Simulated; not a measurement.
# C5H5FO2 at 2 levels of theory: results, times and hardware

C5H5FO2 (SMILES O=CC1C=C(F)CO1) has 13 atoms, and is taken here as neutral and with spin multiplicity 1. A run at the r²SCAN-D4/def2-SVP level (137 basis functions) took 1.6 s, on 4 threads of an Intel Xeon Platinum 8259CL (Cascade Lake).

Neighbour distances: C–F 1.33 Å, C–O 1.19 to 1.42 Å, C–C 1.32 to 1.53 Å, C–H 1.07 to 1.11 Å. Single points, run with an electronic-structure code. Each one ran with 4 threads of an Intel Xeon Platinum 8259CL (Cascade Lake).
- r²SCAN-D4 (def2-SVP, 137 functions; no search from other starts): 1.6 s; energy −443.20300 hartree
- HF (STO-3G, 45 functions): 0.28 s; energy −435.59975 hartree

No cost ratio is given, since the runs differ in settings.

The r²SCAN-D4/def2-SVP run was launched with `dft run input.yaml --threads 4 --pin off --max-ram 7830MiB --events-out events.jsonl --progress --plain --runs-dir runs`.

Times are wall-clock times, each measured once on a host shared with other jobs, which makes it rough. The times of the program are those of a development build of December 2026. Unless noted, its times include a search for a lower state from other starts. The results hold for the settings shown, and need not be converged.
